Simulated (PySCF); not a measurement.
# How long does BHandHLYP take for C6H12NO3?

C6H12NO3 (SMILES CNC([O-])CCC(=O)OC) has 22 atoms, and is taken here with a charge of −1 and with spin multiplicity 1. A run at the BHandHLYP/ma-def2-SVP level (240 basis functions) finished in 18 s in PySCF, on 1 thread of an Arm Neoverse V1. Every run below took under a minute.

Neighbour distances include: C–O 1.21 to 1.41 Å, C–N 1.44 to 1.50 Å, C–C 1.49 to 1.55 Å, N–H 1.02 Å. Single points, computed with PySCF 2.14.0 (with in-house routines). Settings: ma-def2-SVP (240 functions); density fitting. Each one ran with 1 thread of an Arm Neoverse V1.
- BHandHLYP: 18 s; energy −515.62980 hartree, HOMO–LUMO gap 4.92 eV
- ωB97X-D3(BJ): 27 s; energy −516.12611 hartree, HOMO–LUMO gap 6.95 eV

Times are wall-clock times, each measured once on a host shared with other jobs, which makes it rough. The results hold for the settings shown, and need not be converged.
